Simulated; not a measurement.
# GaSiPH2F2: results and run times by method

GaSiPH2F2 (SMILES F[SiH](F)[PH][Ga]) has 7 atoms, and is taken here as neutral and with spin multiplicity 3, which need not be its ground state. A run at the PBE0/def2-TZVPD level (238 basis functions) finished in 14 s, on 2 threads of an Intel Xeon 6975P-C (Granite Rapids). Every run below took under a minute.

Neighbour distances include: Ga–P 2.54 Å, Si–P 2.19 Å, Si–F 1.62 to 1.66 Å, P–H 1.44 Å. Single point, run with an electronic-structure code. Settings: def2-TZVPD (238 functions); unrestricted. PBE0 took 14 s on 2 threads of an Intel Xeon 6975P-C (Granite Rapids). Result: energy −2756.07634 hartree.

Another geometry was used too. Neighbour distances include: Ga–P 2.67 Å, Si–P 2.18 Å, Si–F 1.60 to 1.72 Å, P–H 1.40 Å. Single point, computed with an electronic-structure code. Settings: def2-SVP (106 functions); unrestricted; no search from other starts. r²SCAN-D4 took 2.5 s on 2 threads of an Intel Xeon 6975P-C (Granite Rapids). Result: energy −2755.89017 hartree.

The PBE0/def2-TZVPD run was launched with `dft run input.yaml --threads 2 --pin off --max-ram 4350MiB --events-out events.jsonl --progress --plain --runs-dir runs`.

Times are wall-clock times, each measured once on a host shared with other jobs, which makes it rough. The times of the program are those of a development build of December 2026. Unless noted, its times include a search for a lower state from other starts. Results belong to these settings; their convergence is not shown here.
